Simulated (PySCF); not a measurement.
# The cost of calculations on C5H7N2

C5H7N2 (SMILES CCc1cnc[n-]1) has 14 atoms, and is taken here with a charge of −1 and with spin multiplicity 1. A TDDFT calculation at the B3LYP/def2-SVPD level (196 basis functions) needed 27 s in PySCF, on 1 thread of an Arm Neoverse V1.

Neighbour distances: C–N 1.28 to 1.35 Å, C–C 1.40 to 1.55 Å, C–H 1.05 to 1.12 Å. TDDFT calculation with polarisability and fields on a grid, computed with PySCF 2.14.0 (with in-house routines). Settings: def2-SVPD (196 functions); density fitting. B3LYP (5 singlets and 2 triplets) took 27 s on 1 thread of an Arm Neoverse V1. Result: lowest singlet excitation 3.64 eV, HOMO–LUMO gap 4.28 eV.

The geometry is the same as above. NMR calculation with field gradients and fields on a grid, computed with PySCF 2.14.0 (with in-house routines). Settings: pcSseg-1 (154 functions); density fitting. PBE0 took 21 s on 1 thread of an Arm Neoverse V1. Result: mean C shielding 96.0 ppm, mean H shielding 28.55 ppm, HOMO–LUMO gap 5.66 eV.

Each time is the wall time of a single run on a shared host, where other jobs can slow it. The results hold for the settings shown, and need not be converged.
